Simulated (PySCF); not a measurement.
# C2H5FGeSi: results and run times by method

C2H5FGeSi (SMILES F[SiH2]C#[C][GeH3]) has 10 atoms, and is taken here as neutral and with spin multiplicity 1. A TDDFT calculation at the PBE0/def2-SVPD level (165 basis functions) took 10 s in PySCF, on 1 thread of an AMD EPYC 9R45 (Zen 5). Every run below took under a minute.

Neighbour distances include: Ge–C 1.91 Å, Si–F 1.62 Å, Si–C 1.83 Å, C–C 1.22 Å. TDDFT calculation with polarisability, computed with PySCF 2.14.0 (with in-house routines). Settings: def2-SVPD (165 functions); density fitting; continuum solvent, acetonitrile. CAM-B3LYP (6 singlets) took 8.3 s on 1 thread of an AMD EPYC 9R45 (Zen 5). Result: lowest singlet excitation 5.42 eV, HOMO–LUMO gap 9.59 eV.

Another geometry was used too. Neighbour distances include: Ge–C 1.89 Å, Si–F 1.61 Å, Si–C 1.85 Å, C–C 1.21 Å. TDDFT calculation with polarisability and fields on a grid, run with PySCF 2.14.0 (with in-house routines). Settings: def2-SVPD (165 functions); density fitting. PBE0 (6 singlets and 2 triplets) took 10 s on 1 thread of an AMD EPYC 9R45 (Zen 5). Result: lowest singlet excitation 5.50 eV, HOMO–LUMO gap 7.30 eV.

Times are wall-clock times, each measured once on a shared host, where other jobs can slow it. Results belong to these settings; their convergence is not shown here.
